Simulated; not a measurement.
# The cost of calculations on C6H17NSi

C6H17NSi (SMILES CCN([SiH3])C(C)(C)C) has 25 atoms, and is taken here as neutral and with spin multiplicity 1. A run at the CCSD(T)/def2-TZVPP level (497 basis functions) needed 39 s, on one NVIDIA H100 GPU and 4 threads of an AMD EPYC 7R13 (Zen 3).

Neighbour distances include: Si–N 1.72 Å, C–N 1.46 to 1.47 Å, C–C 1.52 to 1.53 Å, Si–H 1.49 to 1.50 Å. Single points, computed with an electronic-structure code. Each run used one NVIDIA H100 GPU and 4 threads of an AMD EPYC 7R13 (Zen 3).

| Method | Basis | Energy (hartree) | Correlation energy (hartree) | HOMO–LUMO gap (eV) | Dipole (D) | Wall time | Notes |
| --- | --- | --- | --- | --- | --- | --- | --- |
| LDA | def2-TZVPP (497 functions) | −579.35663 | – | 4.72 | – | 2.3 s |  |
| revPBE-D4 | def2-TZVPP (497 functions) | −583.15130 | – | 4.96 | – | 2.8 s |  |
| B97M-V | def2-TZVPP (497 functions) | −583.17459 | – | 5.41 | – | 3.6 s |  |
| r²SCAN-D4 | def2-TZVPP (497 functions) | −583.04123 | – | 5.59 | 1.38 | 3.3 s | also forces |
| HSE06-D4 | def2-TZVPP (497 functions) | −582.75262 | – | 6.22 | – | 2.6 s |  |
| PBE0-D4 | def2-TZVPP (497 functions) | −582.77954 | – | 6.99 | – | 2.6 s |  |
| r²SCANh-D4 | def2-TZVPP (497 functions) | −583.03086 | – | 6.35 | – | 2.8 s |  |
| PBE-QIDH | def2-TZVPP (497 functions) | −582.64434 | – | – | – | 3.6 s | 12 frozen orbitals |
| MP2 | def2-QZVPP (979 functions) | −582.13372 | −1.49977 | – | – | 11 s | 12 frozen orbitals |
| RPA@PBE | def2-TZVPP (497 functions) | −582.91813 | −2.39462 | – | – | 4.7 s | 12 frozen orbitals |
| CCSD(T) | def2-TZVPP (497 functions) | −582.16999 | −1.55918 | – | – | 39 s | 12 frozen orbitals |

No ratio to LDA/def2-TZVPP is drawn for the higher levels, because of different settings or a GPU on a shared host.

The CCSD(T)/def2-TZVPP run was launched with `dft run in.yaml --threads 4 --pin off --events-out ev --progress --plain --max-ram 46080MiB --backend cuda --devices 0, --max-vram 37GiB`.

Each time is the wall time of a single run on a shared host, where other jobs can slow it. Other jobs may have used the GPU too. The program was a development build of December 2026, and later builds may differ in speed. Unless noted, its times include a search for a lower state from other starts. The results hold for the settings shown, and need not be converged.
